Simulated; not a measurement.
# CH11PSi4 at 2 levels of theory: results, times and hardware

CH11PSi4 has 17 atoms, and is taken here as neutral and with spin multiplicity 1. A run at the CCSD(T)/def2-SVP level (159 basis functions) needed 23 s, on 4 threads of an Arm Neoverse V1. Every run below took under a minute.

Neighbour distances include: Si–P 2.29 Å, Si–Si 2.74 Å, Si–C 1.88 to 1.91 Å, P–H 1.43 Å. Single points, computed with an electronic-structure code. Each run used 4 threads of an Arm Neoverse V1.

| Method | Basis | Energy (hartree) | Correlation energy (hartree) | Wall time | Notes |
| --- | --- | --- | --- | --- | --- |
| MP2 | def2-TZVPP (395 functions) | −1541.66027 | −0.83128 | 14 s | 26 frozen orbitals |
| CCSD(T) | def2-SVP (159 functions) | −1541.04168 | −0.78491 | 23 s | 26 frozen orbitals |

No ratio is drawn from the two times, since the runs differ in settings.

The CCSD(T)/def2-SVP run was launched with `dft run input.yaml --threads 4 --pin off --max-ram 7830MiB --events-out events.jsonl --progress --plain --runs-dir runs`.

Times are wall-clock times, each measured once on a host shared with other jobs, which makes it rough. The program was a development build of December 2026, and later builds may differ in speed. Unless noted, its times include a search for a lower state from other starts. The results hold for the settings shown, and need not be converged.
